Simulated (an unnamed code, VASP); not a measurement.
# Mg2Zn6O8 at 3 levels of theory: results, times and hardware

The system is an interface cell of composition Mg2Zn6O8. A run at the HSE06 level (16 atoms, 4×4×1 k mesh) took 19 min in VASP, on one NVIDIA H100 GPU and 4 MPI ranks on an AMD EPYC 7R13 (Zen 3).

Cell: 16 atoms, edges of 3.230, 3.230 and 20.815 Å, angles of 90°, 90° and 120°. Single points with forces and stress, run with VASP 6.6.1. Settings: no spin polarisation.

| Method | Basis | k mesh | Gap (eV) | Largest force (eV/Å) | Wall time | Hardware | Notes |
| --- | --- | --- | --- | --- | --- | --- | --- |
| PBEsol | PAW (Mg, O, Zn), 520 eV | 6×6×1 | 0.98 | 0.067 | 1.9 min | 1 MPI rank, Intel Xeon |  |
| r²SCAN | PAW (Mg, O, Zn), 580 eV | 4×4×1 | 1.51 | 0.163 | 5.6 min | 1 MPI rank, Intel Xeon |  |
| HSE06 | PAW (Mg, O, Zn), 520 eV | 4×4×1 | 2.76 | 0.202 | 19 min | 1 × NVIDIA H100 + 4 MPI ranks, AMD EPYC 7R13 (Zen 3) | PRECFOCK = Fast; also fields on a grid |

No ratio to PBEsol is drawn for r²SCAN or HSE06, since the runs differ in hardware or settings. The times of r²SCAN and HSE06 include a first step with PBE, which took 94 s and 33 s. A busy host probably lengthened the run of HSE06.

The cell is the same as above. Single points with forces, populations and analysis of states, run with the unnamed code. Settings: a 4×4×1 k mesh; no spin polarisation. Each one ran with one NVIDIA H100 GPU and 2 threads of an AMD EPYC 7R13 (Zen 3).

| Method | Basis | Gap (eV) | Largest force (eV/Å) | Notes |
| --- | --- | --- | --- | --- |
| r²SCAN | PAW, 500 eV | 1.51 | 0.090 |  |
| HSE06 | PAW, 420 eV | 2.80 | 0.132 | also fields on a grid |

Each step of the HSE06 (VASP) run was launched with `mpirun -np 4 vasp_std > vasp.out`.

Each time is the wall time of a single run on a shared host, where other jobs can slow it. Other jobs may have used the GPU too. Gaps lie between the cell's highest filled and lowest empty level on the k mesh. The results hold for the settings shown, and need not be converged.
